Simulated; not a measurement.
# Timings for C2InS: HF and r²SCAN

C2InS has 4 atoms, and is taken here with a charge of +1 and with spin multiplicity 1. A run at the r²SCAN-D4/def2-SVP level (72 basis functions) finished in 0.93 s, on 1 thread of an Intel Xeon 6975P-C (Granite Rapids). Every run below took under ten seconds.

Neighbour distances: C–S 1.68 Å, C–C 1.45 Å. No bond of normal length joins C2S and In, which come within 2.75 Å. Single points, computed with an electronic-structure code. Each one ran with 1 thread of an Intel Xeon 6975P-C (Granite Rapids).

| Method | Basis | Energy (hartree) | HOMO–LUMO gap (eV) | Wall time | Notes |
| --- | --- | --- | --- | --- | --- |
| r²SCAN-D4 | def2-SVP (72 functions) | −663.91519 | 1.65 | 0.93 s | no search from other starts; core potential |
| HF | STO-3G (46 functions) | −6150.47613 | – | 0.38 s |  |

No cost ratio is given, since the runs differ in settings.

The r²SCAN-D4/def2-SVP run was launched with `dft run input.yaml --threads 1 --pin off --max-ram 2610MiB --events-out events.jsonl --progress --plain --runs-dir runs`.

Each time is the wall time of a single run on a host shared with other jobs, which makes it rough. The times of the program are those of a development build of December 2026. Unless noted, its times include a search for a lower state from other starts. Results belong to these settings; their convergence is not shown here.
